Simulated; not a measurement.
# SrLa35O53 at 3 levels of theory: results, times and hardware

The system is a supercell of composition SrLa35O53 with a charge of +1 per cell. A run at the HSE06 level (89 atoms, 1×1×1 k mesh) took 5.3 min, on 8 threads of an Intel Xeon Platinum 8259CL (Cascade Lake), building on an earlier run.

Cell: 89 atoms, edges of 11.822, 11.822 and 12.376 Å, angles of 90°, 90° and 120°, 16.83 Å³ per atom. Single points with forces, computed with an electronic-structure code. Settings: no spin polarisation. Hardware for each run: 8 threads of an Intel Xeon Platinum 8259CL (Cascade Lake).

| Method | Basis | k mesh | Gap (eV) | Largest force (eV/Å) | Wall time | Notes |
| --- | --- | --- | --- | --- | --- | --- |
| PBE | PAW (an earlier set), 420 eV | 2×2×2 shifted | 3.64 | 0.027 | 1.8 min | started from an earlier run; also populations and analysis of states |
| r²SCAN | PAW (an earlier set), 500 eV | 1×1×1 | 3.92 | 0.050 | 24 s |  |
| HSE06 | PAW (an earlier set), 420 eV | 1×1×1 | 4.93 | 0.182 | 5.3 min | started from an earlier run; also populations and analysis of states |

No ratio to PBE is drawn for r²SCAN or HSE06, since the runs differ in settings.

The HSE06 run was launched with `dft run input.yaml --threads 8 --pin off --max-ram 19783MiB --backend cpu --events-out ev --progress --plain --runs-dir out`.

Times are wall-clock times, each measured once on a host shared with other jobs, which makes it rough. The times of the program are those of a development build of December 2026. Gaps lie between the cell's highest filled and lowest empty level on the k mesh. Results belong to these settings; their convergence is not shown here.
